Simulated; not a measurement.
# TiOF2: results and run times by method

The system is a crystal of composition TiOF2. A run at the G₀W₀@PBE level (4 atoms, 4×4×4 k mesh) took 5.8 min, on 2 threads of an Arm Neoverse V2. Every run below took under ten minutes.

Cell: 4 atoms, space group P4/mmm, edges of 3.904, 3.904 and 3.664 Å, angles of 90°, 13.96 Å³ per atom. Single points, run with an electronic-structure code. Settings: no spin polarisation. Each run used 2 threads of an Arm Neoverse V2.

| Method | Basis | k mesh | Gap (eV) | Pressure (GPa) | Wall time | Notes |
| --- | --- | --- | --- | --- | --- | --- |
| PBE | PAW, 420 eV | 6×6×8 | 2.24 | 3.8 | 2.7 s | also forces, stress and bands on a path |
| r²SCAN | PAW, 500 eV | 6×6×8 | 2.58 | 0.0 | 4.4 s | also forces, stress and bands on a path |
| HF | PAW, 420 eV | 4×4×6 | 12.72 | −2.7 | 45 s | also forces, stress and bands on a path |
| HSE06 | PAW, 420 eV | 4×4×6 | 3.83 | −1.2 | 40 s | also forces, stress and bands on a path |
| PBE0 | PAW, 420 eV | 4×4×6 | 4.57 | −1.3 | 39 s | also forces, stress and bands on a path |
| G₀W₀@PBE | PAW, 420 eV | 4×4×4 | 4.21 | – | 5.8 min | 413 empty bands; screening to 220 eV; contour deformation |

On like hardware and at like settings, PBE0 took about 0.88 times as long as HF. A ratio under one can come from fewer iterations or a quieter host. No ratio to HF is drawn for G₀W₀@PBE, since the runs differ in settings. The 4.21 eV of G₀W₀@PBE is a quasiparticle gap; its starting point has 2.21 eV.

The starting cell is the same as above. Relaxation of cell and atoms, computed with an electronic-structure code. Settings: plane waves to 420 eV with PAW; a 4×4×4 k mesh; no spin polarisation. HSE06 took 67 s on 2 threads of an Arm Neoverse V2. Result: relaxed volume 13.88 Å³/atom, gap 3.89 eV.

Starting cell: 4 atoms, space group P4/mmm, edges of 3.946, 3.946 and 3.689 Å, angles of 90°, 14.36 Å³ per atom. Relaxations of cell and atoms, run with an electronic-structure code. Settings: a 6×6×6 k mesh; no spin polarisation. Hardware for each run: 2 threads of an Arm Neoverse V2.

| Method | Basis | Relaxed volume (Å³/atom) | Gap (eV) | Wall time | Notes |
| --- | --- | --- | --- | --- | --- |
| PBEsol | PAW, 420 eV | 13.92 | 2.21 | 9.6 s | also fields on a grid |
| r²SCAN | PAW, 500 eV | 13.96 | 2.58 | 13 s |  |

No cost ratio is given, since the runs differ in settings.

The G₀W₀@PBE run was launched with `dft run input.yaml --threads 2 --pin off --max-ram 2211MiB --backend cpu --events-out ev --progress --plain --runs-dir out`.

Times are wall-clock times, each measured once on a host shared with other jobs, which makes it rough. The program was a development build of December 2026, and later builds may differ in speed. Gaps are read on the k mesh, which can miss the band edges. Results belong to these settings; their convergence is not shown here.
